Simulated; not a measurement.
# GeH4SeS2 at 2 levels of theory: results, times and hardware

GeH4SeS2 (SMILES [SH][GeH]([SH])[SeH]) has 8 atoms, and is taken here as neutral and with spin multiplicity 1. A geometry optimisation at the B3LYP-D4/def2-SVP level (120 basis functions) needed 95 s, on 1 thread of an Arm Neoverse V2. Every run below took under five minutes.

Neighbour distances at the start include: Ge–Se 2.38 Å, Ge–S 2.24 to 2.25 Å, Se–H 1.49 Å, Ge–H 1.55 Å. Geometry optimisations, computed with an electronic-structure code. Settings: def2-SVP (120 functions). Hardware for each run: 1 thread of an Arm Neoverse V2.
- PBE-D4: 16 s; energy −5275.60589 hartree, dipole 1.22 D
- B3LYP-D4: 95 s; energy −5276.74780 hartree, dipole 1.16 D

No cost ratio is given, because of possibly different numbers of steps.

The B3LYP-D4 run was launched with `dft run input.yaml --threads 1 --pin off --max-ram 2560MiB --backend cpu --events-out ev --progress --plain --runs-dir out`.

Times are wall-clock times, each measured once on a shared host, where other jobs can slow it. The times of the program are those of a development build of December 2026. Unless noted, its times include a search for a lower state from other starts. The results hold for the settings shown, and need not be converged.
